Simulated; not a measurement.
CH3BrFIn: results and run times by method

CH3BrFIn has 7 atoms, and is taken here as neutral and with spin multiplicity 1. A run at the CCSD(T)/def2-SVP level (101 basis functions) needed 13 s, on 2 threads of an Intel Xeon at 2.7 GHz. Every run below took under a minute.

Neighbour distances: In–F 2.04 Å, C–Br 1.97 Å, C–H 1.10 Å. No bond of normal length joins CH3Br and InF, which come within 1.95 Å. Single points, run with an electronic-structure code. Settings: core potential. Each one ran with 2 threads of an Intel Xeon at 2.7 GHz.

Method   Basis                       Energy (hartree)  Correlation energy (hartree)  HOMO–LUMO gap (eV)  Dipole (D)  Wall time  Notes
PBE0     def2-TZVPD (217 functions)  −2903.73275       –                             5.81                1.23        8.7 s      also forces
MP2      def2-TZVPP (202 functions)  −2901.79680       −0.99079                      –                   –           6.6 s      15 frozen orbitals
CCSD(T)  def2-SVP (101 functions)    −2900.99842       −0.68635                      –                   –           13 s       15 frozen orbitals

No ratio to PBE0/def2-TZVPD is drawn for MP2/def2-TZVPP or CCSD(T)/def2-SVP, since the runs differ in settings.

The CCSD(T)/def2-SVP run was launched with:
    dft run input.yaml --threads 2 --pin off --max-ram 4350MiB --events-out events.jsonl --progress --plain --runs-dir runs

Each time is the wall time of a single run on a host shared with other jobs, which makes it rough. The times of the program are those of a development build of December 2026. Unless noted, its times include a search for a lower state from other starts. The results hold for the settings shown, and need not be converged.
